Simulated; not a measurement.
# C2H6CaSn at 2 levels of theory: results, times and hardware

C2H6CaSn has 10 atoms, and is taken here as neutral and with spin multiplicity 1. A run at the CCSD(T)/def2-SVP level (108 basis functions) finished in 23 s, on 2 threads of an Arm Neoverse V1. Every run below took under a minute.

Neighbour distances include: Ca–Sn 2.87 Å, Sn–C 2.44 Å, Ca–C 2.51 to 2.86 Å, C–C 1.53 Å. Single points, run with an electronic-structure code. Settings: core potential. Each one ran with 2 threads of an Arm Neoverse V1.
- MP2 (def2-TZVPP, 232 functions; 11 frozen orbitals): 13 s; energy −970.22468 hartree, correlation energy −0.91354 hartree
- CCSD(T) (def2-SVP, 108 functions; 11 frozen orbitals): 23 s; energy −969.75229 hartree, correlation energy −0.62196 hartree

No ratio is drawn from the two times, since the runs differ in settings.

The CCSD(T)/def2-SVP run was launched with `dft run input.yaml --threads 2 --pin off --max-ram 4350MiB --events-out events.jsonl --progress --plain --runs-dir runs`.

Each time is the wall time of a single run on a shared host, where other jobs can slow it. The program was a development build of December 2026, and later builds may differ in speed. Unless noted, its times include a search for a lower state from other starts. Results belong to these settings; their convergence is not shown here.
